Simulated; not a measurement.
# The cost of calculations on CH5FN2

CH5FN2 (SMILES NC(N)F) has 9 atoms, and is taken here as neutral and with spin multiplicity 3, which need not be its ground state. A run at the PBE0/def2-TZVPD level (196 basis functions) needed 9.0 s, on 2 threads of an Arm Neoverse V1.

Neighbour distances: C–F 1.38 Å, C–N 1.44 Å, N–H 1.02 Å, C–H 1.11 Å. Single point, run with an electronic-structure code. Settings: def2-TZVPD (196 functions); unrestricted. PBE0 took 9.0 s on 2 threads of an Arm Neoverse V1. Result: energy −250.09164 hartree.

Another geometry was used too. Neighbour distances: C–F 1.37 Å, C–N 1.44 Å, N–H 1.01 Å, C–H 1.10 Å. Single point, run with an electronic-structure code. Settings: def2-SVP (81 functions); unrestricted; no search from other starts. r²SCAN-D4 took 2.4 s on 2 threads of an Arm Neoverse V1. Result: energy −249.90807 hartree.

The PBE0/def2-TZVPD run was launched with `dft run input.yaml --threads 2 --pin off --max-ram 4350MiB --events-out events.jsonl --progress --plain --runs-dir runs`.

Times are wall-clock times, each measured once on a host shared with other jobs, which makes it rough. The times of the program are those of a development build of December 2026. Unless noted, its times include a search for a lower state from other starts. Results belong to these settings; their convergence is not shown here.
